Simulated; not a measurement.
# How long does r²SCAN take for CH9BNP?

CH9BNP (SMILES CN[BH2-][PH3+]) has 13 atoms, and is taken here as neutral and with spin multiplicity 1. A run at the r²SCAN-D4/def2-SVP level (105 basis functions) finished in 2.0 s, on 2 threads of an Intel Xeon at 2.7 GHz.

Neighbour distances include: B–P 1.98 Å, C–N 1.45 Å, B–N 1.52 Å, P–H 1.37 to 1.43 Å. Single points, computed with an electronic-structure code. Each one ran with 2 threads of an Intel Xeon at 2.7 GHz.

| Method | Basis | Energy (hartree) | Wall time | Notes |
| --- | --- | --- | --- | --- |
| r²SCAN-D4 | def2-SVP (105 functions) | −464.14845 | 2.0 s | no search from other starts |
| HF | STO-3G (33 functions) | −457.64252 | 0.26 s |  |

No cost ratio is given, since the runs differ in settings.

The r²SCAN-D4/def2-SVP run was launched with `dft run input.yaml --threads 2 --pin off --max-ram 4350MiB --events-out events.jsonl --progress --plain --runs-dir runs`.

Each time is the wall time of a single run on a host shared with other jobs, which makes it rough. The program was a development build of December 2026, and later builds may differ in speed. Unless noted, its times include a search for a lower state from other starts. Results belong to these settings; their convergence is not shown here.
